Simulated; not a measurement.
What PBE and PBE0 cost for Sn4Se4

Sn4Se4 has 8 atoms, and is taken here with a charge of +1 and with spin multiplicity 2. A run at the PBE0-D4/def2-SVP level (232 basis functions) needed 98 s, on 4 threads of an Arm Neoverse V1.

Neighbour distances: Sn–Se 2.78 Å. Single points, run with an electronic-structure code. Settings: def2-SVP (232 functions); unrestricted; no search from other starts; core potential. Each run used 4 threads of an Arm Neoverse V1.

Method     Energy (hartree)  Wall time  Notes
PBE-D4     −10461.00652      20 s       started from an earlier run
r²SCAN-D4  −10462.70661      1.7 min    started from an earlier run
PBE0-D4    −10461.31308      98 s

No ratio to PBE-D4 is drawn for r²SCAN-D4 or PBE0-D4, because of different settings or a start from an earlier run.

The PBE0-D4 run was launched with:
    dft run in.yaml --threads 4 --pin off --events-out ev --progress --plain --max-ram 6963MiB

Each time is the wall time of a single run on a host shared with other jobs, which makes it rough. The program was a development build of December 2026, and later builds may differ in speed. The results hold for the settings shown, and need not be converged.
